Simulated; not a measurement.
# How long does PBE0 take for C6H9Ga?

C6H9Ga has 16 atoms, and is taken here as neutral and with spin multiplicity 3, which need not be its ground state. A run at the PBE0-D4/def2-TZVP level (288 basis functions) finished in 26 s, on 4 threads of an Arm Neoverse V1. Every run below took under a minute.

Neighbour distances: Ga–C 1.96 to 1.97 Å, C–C 1.34 Å, C–H 1.10 Å. Single points, run with an electronic-structure code. Settings: def2-TZVP (288 functions); unrestricted; no search from other starts. Each one ran with 4 threads of an Arm Neoverse V1.

| Method | Energy (hartree) | Wall time | Notes |
| --- | --- | --- | --- |
| PBE-D4 | −2158.16826 | 29 s | started from an earlier run |
| r²SCAN-D4 | −2158.61863 | 20 s | started from an earlier run |
| PBE0-D4 | −2158.23086 | 26 s |  |

No ratio to PBE-D4 is drawn for r²SCAN-D4 or PBE0-D4, because of different settings or a start from an earlier run.

The PBE0-D4 run was launched with `dft run in.yaml --threads 4 --pin off --events-out ev --progress --plain --max-ram 4787MiB`.

Each time is the wall time of a single run on a host shared with other jobs, which makes it rough. The program was a development build of December 2026, and later builds may differ in speed. Results belong to these settings; their convergence is not shown here.
